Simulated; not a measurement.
# Timings for C4H5BrN2Si: r²SCAN, CCSD(T) and more

C4H5BrN2Si (SMILES [SiH3]c1cncnc1Br) has 13 atoms, and is taken here as neutral and with spin multiplicity 1. A run at the CCSD(T)/def2-SVP level (159 basis functions) took 2.8 min, on 2 threads of an Intel Xeon at 2.5 GHz (Skylake/Cascade Lake). Every run below took under five minutes.

Neighbour distances include: C–Br 1.91 Å, Si–C 1.89 Å, C–N 1.32 to 1.34 Å, C–C 1.41 Å. Single points, run with an electronic-structure code. Each run used 2 threads of an Intel Xeon at 2.5 GHz (Skylake/Cascade Lake).

| Method | Basis | Energy (hartree) | Correlation energy (hartree) | HOMO–LUMO gap (eV) | Dipole (D) | Wall time | Notes |
| --- | --- | --- | --- | --- | --- | --- | --- |
| PBE0 | def2-SVPD (225 functions) | −3127.27008 | – | 6.17 | 1.54 | 35 s | also forces |
| MP2 | def2-TZVPP (346 functions) | −3126.13526 | −1.41191 | – | – | 59 s | 20 frozen orbitals |
| CCSD(T) | def2-SVP (159 functions) | −3125.25692 | −1.24788 | – | – | 2.8 min | 20 frozen orbitals |

No ratio to PBE0/def2-SVPD is drawn for MP2/def2-TZVPP or CCSD(T)/def2-SVP, since the runs differ in settings.

Another geometry was used too. Neighbour distances include: C–Br 1.90 Å, Si–C 1.89 Å, C–N 1.31 to 1.32 Å, C–C 1.39 Å. Single point, computed with an electronic-structure code. Settings: def2-SVP (159 functions); no search from other starts. r²SCAN-D4 took 7.2 s on 2 threads of an Intel Xeon at 2.5 GHz (Skylake/Cascade Lake). Result: energy −3127.79415 hartree, HOMO–LUMO gap 4.18 eV.

The CCSD(T)/def2-SVP run was launched with `dft run input.yaml --threads 2 --pin off --max-ram 5220MiB --events-out events.jsonl --progress --plain --runs-dir runs`.

Each time is the wall time of a single run on a shared host, where other jobs can slow it. The program was a development build of December 2026, and later builds may differ in speed. Unless noted, its times include a search for a lower state from other starts. Results belong to these settings; their convergence is not shown here.
